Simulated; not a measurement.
# BCl3: results and run times by method

BCl3 has 4 atoms, and is taken here as neutral and with spin multiplicity 1. A run at the r²SCAN-D4/def2-SVP level (68 basis functions) needed 4.8 s, on 1 thread of an AMD EPYC (Zen 3). Every run below took under ten seconds.

Neighbour distances: Cl–Cl 2.02 Å, B–Cl 1.58 Å. No bond of normal length joins BCl and Cl2, which come within 3.45 Å. Single points, run with an electronic-structure code. Hardware for each run: 1 thread of an AMD EPYC (Zen 3).
- r²SCAN-D4 (def2-SVP, 68 functions; no search from other starts): 4.8 s; energy −1404.76178 hartree
- HF (STO-3G, 32 functions): 0.62 s; energy −1387.93913 hartree

No cost ratio is given, since the runs differ in settings. A busy host probably lengthened the run of r²SCAN-D4/def2-SVP.

The r²SCAN-D4/def2-SVP run was launched with `dft run input.yaml --threads 1 --pin off --max-ram 2610MiB --events-out events.jsonl --progress --plain --runs-dir runs`.

Times are wall-clock times, each measured once on a host shared with other jobs, which makes it rough. The times of the program are those of a development build of December 2026. Unless noted, its times include a search for a lower state from other starts. Results belong to these settings; their convergence is not shown here.
